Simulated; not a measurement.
# Timings for AlSiPH6: HF and r²SCAN

AlSiPH6 (SMILES [AlH][PH2+][SiH3]) has 9 atoms, and is taken here with a charge of +1 and with spin multiplicity 2. A run at the r²SCAN-D4/def2-SVP level (84 basis functions) needed 3.6 s, on 2 threads of an Intel Xeon Platinum 8259CL (Cascade Lake).

Neighbour distances include: Si–P 2.39 Å, Al–P 2.45 Å, P–H 1.41 Å, Si–H 1.46 Å. Single points, run with an electronic-structure code. Settings: unrestricted. Each run used 2 threads of an Intel Xeon Platinum 8259CL (Cascade Lake).

| Method | Basis | Energy (hartree) | Wall time | Notes |
| --- | --- | --- | --- | --- |
| r²SCAN-D4 | def2-SVP (84 functions) | −876.18710 | 3.6 s | no search from other starts |
| HF | STO-3G (33 functions) | −864.81540 | 0.36 s |  |

No ratio is drawn from the two times, since the runs differ in settings.

The r²SCAN-D4/def2-SVP run was launched with `dft run input.yaml --threads 2 --pin off --max-ram 4350MiB --events-out events.jsonl --progress --plain --runs-dir runs`.

Times are wall-clock times, each measured once on a host shared with other jobs, which makes it rough. The program was a development build of December 2026, and later builds may differ in speed. Unless noted, its times include a search for a lower state from other starts. Results belong to these settings; their convergence is not shown here.
